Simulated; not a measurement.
# Timings for YAl3N4: PBE, HSE06 and more

The system is a crystal of composition YAl3N4. A run at the HSE06 level (8 atoms, 6×4×4 k mesh) took 2.4 min, on 4 threads of an Arm Neoverse N1. Every run below took under five minutes.

Cell: 8 atoms, space group Pmmm, edges of 2.993, 4.442 and 6.062 Å, angles of 90°, 10.07 Å³ per atom. Single points with forces, stress and bands on a path, computed with an electronic-structure code. Settings: no spin polarisation. Each one ran with 4 threads of an Arm Neoverse N1.

| Method | Basis | k mesh | Gap (eV) | Pressure (GPa) | Largest force (eV/Å) | Wall time |
| --- | --- | --- | --- | --- | --- | --- |
| PBE | PAW, 420 eV | 8×6×4 | 1.63 | 4.1 | 0.104 | 7.3 s |
| r²SCAN | PAW, 500 eV | 8×6×4 | 2.12 | 0.0 | 0.000 | 13 s |
| HSE06 | PAW, 420 eV | 6×4×4 | 2.80 | −1.9 | 0.123 | 2.4 min |
| PBE0 | PAW, 420 eV | 6×4×4 | 3.52 | −1.9 | 0.122 | 2.4 min |

No ratio to PBE is drawn for r²SCAN, HSE06 or PBE0, since the runs differ in settings.

Starting cell: 8 atoms, space group Pmmm, edges of 3.016, 4.472 and 6.091 Å, angles of 90°, 10.27 Å³ per atom. Relaxation of cell and atoms, run with an electronic-structure code. Settings: plane waves to 500 eV with PAW; an 8×6×4 k mesh; no spin polarisation. r²SCAN took 55 s on 4 threads of an Arm Neoverse N1. Result: relaxed volume 10.07 Å³/atom, gap 2.12 eV.

The HSE06 run was launched with `dft run input.yaml --threads 4 --pin off --max-ram 5529MiB --backend cpu --events-out ev --progress --plain --runs-dir out`.

Times are wall-clock times, each measured once on a host shared with other jobs, which makes it rough. The times of the program are those of a development build of December 2026. Gaps are read on the k mesh, which can miss the band edges. Results belong to these settings; their convergence is not shown here.
